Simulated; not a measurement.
# The cost of calculations on C2H3F2Ga

C2H3F2Ga has 8 atoms, and is taken here with a charge of −1 and with spin multiplicity 2. A run at the MP2/cc-pVTZ-DK level (205 basis functions) took 13 s, on 4 threads of an Intel Xeon 6975P-C (Granite Rapids). Every run below took under a minute.

Neighbour distances: Ga–F 1.74 to 1.75 Å, Ga–C 1.92 Å, C–C 1.34 Å, C–H 1.10 Å. Single point, computed with an electronic-structure code. Settings: def2-TZVPD (235 functions); unrestricted; no search from other starts. PBE0 took 9.0 s on 2 threads of an Arm Neoverse V1. Result: energy −2202.20315 hartree.

Another geometry was used too. Neighbour distances: Ga–F 1.74 to 1.75 Å, Ga–C 1.92 Å, C–C 1.33 Å, C–H 1.09 Å. Single point, computed with an electronic-structure code. Settings: cc-pVTZ-DK (205 functions); unrestricted. MP2 (13 frozen orbitals) took 13 s on 4 threads of an Intel Xeon 6975P-C (Granite Rapids). Result: energy −2219.90221 hartree, correlation energy −0.99725 hartree.

The MP2/cc-pVTZ-DK run was launched with `dft run in.yaml --threads 4 --pin off --events-out ev --progress --plain --max-ram 10444MiB`.

Each time is the wall time of a single run on a shared host, where other jobs can slow it. The times of the program are those of a development build of December 2026. Unless noted, its times include a search for a lower state from other starts. The results hold for the settings shown, and need not be converged.
